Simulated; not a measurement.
How long does r²SCAN take for C4H10OSe?

C4H10OSe (SMILES COC(C)[Se]C) has 16 atoms, and is taken here as neutral and with spin multiplicity 1. A run at the r²SCAN-D4/def2-SVP level (152 basis functions) needed 2.2 s, on 4 threads of an Arm Neoverse V1. Every run below took under ten seconds.

Neighbour distances: C–Se 1.96 to 1.98 Å, C–O 1.40 to 1.41 Å, C–C 1.52 Å, C–H 1.09 to 1.10 Å. Single points, run with an electronic-structure code. Hardware for each run: 4 threads of an Arm Neoverse V1.

Method     Basis                     Energy (hartree)  Wall time  Notes
r²SCAN-D4  def2-SVP (152 functions)  −2634.58464       2.2 s      no search from other starts
HF         STO-3G (53 functions)     −2602.84436       0.26 s

No ratio is drawn from the two times, since the runs differ in settings.

The r²SCAN-D4/def2-SVP run was launched with:
    dft run input.yaml --threads 4 --pin off --max-ram 7830MiB --events-out events.jsonl --progress --plain --runs-dir runs

Times are wall-clock times, each measured once on a host shared with other jobs, which makes it rough. The times of the program are those of a development build of December 2026. Unless noted, its times include a search for a lower state from other starts. Results belong to these settings; their convergence is not shown here.
